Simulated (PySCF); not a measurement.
# Timings for C3H3N3: ωB97X and PBE0

C3H3N3 has 9 atoms, and is taken here with a charge of −1 and with spin multiplicity 2. A run at the PBE0-D3(BJ)/ma-def2-TZVP level (228 basis functions) took 70 s in PySCF, on 1 thread of an Arm Neoverse N1. Every run below took under five minutes.

Neighbour distances: C–N 1.33 Å, C–H 1.10 Å. Single points, run with PySCF 2.14.0 (with in-house routines). Settings: ma-def2-TZVP (228 functions); unrestricted; density fitting.
- PBE0-D3(BJ): 70 s on 1 thread of an Arm Neoverse N1; energy −280.14395 hartree
- ωB97X-D3(BJ): 34 s on 1 thread of an AMD EPYC 9R45 (Zen 5); energy −280.55146 hartree

No ratio is drawn from the two times, since the runs differ in hardware. The highest filled level lies above zero in at least one run, where the extra charge is then held only by the finite basis.

Times are wall-clock times, each measured once on a host shared with other jobs, which makes it rough. The results hold for the settings shown, and need not be converged.
